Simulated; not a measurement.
# Timings for AlSnSiH5ClF: HF and r²SCAN

AlSnSiH5ClF has 10 atoms, and is taken here as neutral and with spin multiplicity 1. A run at the r²SCAN-D4/def2-SVP level (119 basis functions) needed 1.8 s, on 2 threads of an Intel Xeon 6975P-C (Granite Rapids).

Neighbour distances include: Sn–Cl 2.56 Å, Sn–Si 2.67 Å, Al–Cl 2.16 Å, Al–F 1.73 Å. Single points, run with an electronic-structure code. Each one ran with 2 threads of an Intel Xeon 6975P-C (Granite Rapids).

| Method | Basis | Energy (hartree) | HOMO–LUMO gap (eV) | Wall time | Notes |
| --- | --- | --- | --- | --- | --- |
| r²SCAN-D4 | def2-SVP (119 functions) | −1308.91785 | 2.39 | 1.8 s | no search from other starts; core potential |
| HF | STO-3G (64 functions) | −7043.53091 | – | 0.62 s |  |

No cost ratio is given, since the runs differ in settings.

The r²SCAN-D4/def2-SVP run was launched with `dft run input.yaml --threads 2 --pin off --max-ram 4350MiB --events-out events.jsonl --progress --plain --runs-dir runs`.

Each time is the wall time of a single run on a shared host, where other jobs can slow it. The times of the program are those of a development build of December 2026. Unless noted, its times include a search for a lower state from other starts. The results hold for the settings shown, and need not be converged.
